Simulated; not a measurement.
# GeSi2HF2 at 2 levels of theory: results, times and hardware

GeSi2HF2 (SMILES F[Si]#[Ge][SiH]F) has 6 atoms, and is taken here as neutral and with spin multiplicity 2. A run at the r²SCAN-D4/def2-SVP level (101 basis functions) finished in 2.5 s, on 2 threads of an Intel Xeon 6975P-C (Granite Rapids). Every run below took under ten seconds.

Neighbour distances: Ge–Si 2.27 to 2.45 Å, Si–F 1.64 to 1.69 Å, Si–H 1.47 Å. Single points, run with an electronic-structure code. Settings: unrestricted. Hardware for each run: 2 threads of an Intel Xeon 6975P-C (Granite Rapids).
- r²SCAN-D4 (def2-SVP, 101 functions; no search from other starts): 2.5 s; energy −2855.54742 hartree
- HF (STO-3G, 47 functions): 1.2 s; energy −2819.50214 hartree

No ratio is drawn from the two times, since the runs differ in settings. ⟨S²⟩ of the unrestricted determinant reaches 1.05, against 0.75 for a pure spin state.

The r²SCAN-D4/def2-SVP run was launched with `dft run input.yaml --threads 2 --pin off --max-ram 4350MiB --events-out events.jsonl --progress --plain --runs-dir runs`.

Each time is the wall time of a single run on a host shared with other jobs, which makes it rough. The program was a development build of December 2026, and later builds may differ in speed. Unless noted, its times include a search for a lower state from other starts. Results belong to these settings; their convergence is not shown here.
